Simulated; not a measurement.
NaSnH3O: results and run times by method

NaSnH3O has 6 atoms, and is taken here as neutral and with spin multiplicity 1. A run at the CCSD(T)/def2-TZVPP level (155 basis functions) took 58 s, on 2 threads of an Arm Neoverse V2. Every run below took under a minute.

Neighbour distances: Sn–O 1.83 Å, Na–O 2.23 Å, Na–H 1.94 Å, H–H 0.75 Å. No bond of normal length joins NaSnHO and H2, which come within 2.37 Å. Single points, computed with an electronic-structure code. Settings: def2-TZVPP (155 functions); core potential. Each one ran with 2 threads of an Arm Neoverse V2.

Method     Energy (hartree)  Correlation energy (hartree)  HOMO–LUMO gap (eV)  Wall time  Notes
PBE-D4     −453.41452        –                             –                   6.0 s
r²SCAN-D4  −453.61659        –                             –                   9.5 s
B3LYP-D4   −453.71098        –                             –                   4.8 s
PBE0-D4    −453.41936        –                             0.78                4.0 s
ωB97M-V    −453.50649        –                             –                   8.5 s
CCSD(T)    −452.58134        −0.80519                      –                   58 s       6 frozen orbitals

At the same numerical settings on the same kind of machine, r²SCAN-D4 took about 1.6 times as long as PBE-D4, ωB97M-V about 1.4 times and CCSD(T) about 9.6 times.

The CCSD(T) run was launched with:
    dft run in.yaml --threads 2 --pin off --events-out ev --progress --plain --max-ram 4352MiB

Each time is the wall time of a single run on a shared host, where other jobs can slow it. The times of the program are those of a development build of December 2026. Unless noted, its times include a search for a lower state from other starts. Results belong to these settings; their convergence is not shown here.
